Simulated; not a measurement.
Timings for ZnSn31O63: PBE and r²SCAN

The system is a supercell of composition ZnSn31O63 with a charge of +1 per cell. A run at the r²SCAN level (95 atoms, 1×1×1 k mesh) finished in 4.4 s, on one NVIDIA H100 GPU and 4 threads of an AMD EPYC 7R13 (Zen 3). Every run below took under ten seconds.

Cell: 95 atoms, edges of 11.626, 11.626 and 13.654 Å, angles of 54°, 54° and 71.9°, 12.71 Å³ per atom. Single points with forces, computed with an electronic-structure code. Settings: a 1×1×1 k mesh; spin-polarised; total moment held. Each one ran with one NVIDIA H100 GPU and 4 threads of an AMD EPYC 7R13 (Zen 3).

Method  Basis                         Gap (eV)  Largest force (eV/Å)  Net moment (μB)  Wall time  Notes
PBE     PAW (an earlier set), 420 eV  0.01      0.022                 1.00             2.4 s      started from an earlier run
r²SCAN  PAW (an earlier set), 500 eV  none      0.254                 1.00             4.4 s

No cost ratio is given, since the runs differ in settings.

Times are wall-clock times, each measured once on a shared host, where other jobs can slow it. Other jobs may have used the GPU too. The program was a development build of December 2026, and later builds may differ in speed. With spin, its times can include a search for a lower state. Gaps lie between the cell's highest filled and lowest empty level on the k mesh. The 1×1×1 mesh is coarse, and a denser one would cost more. The results hold for the settings shown, and need not be converged.
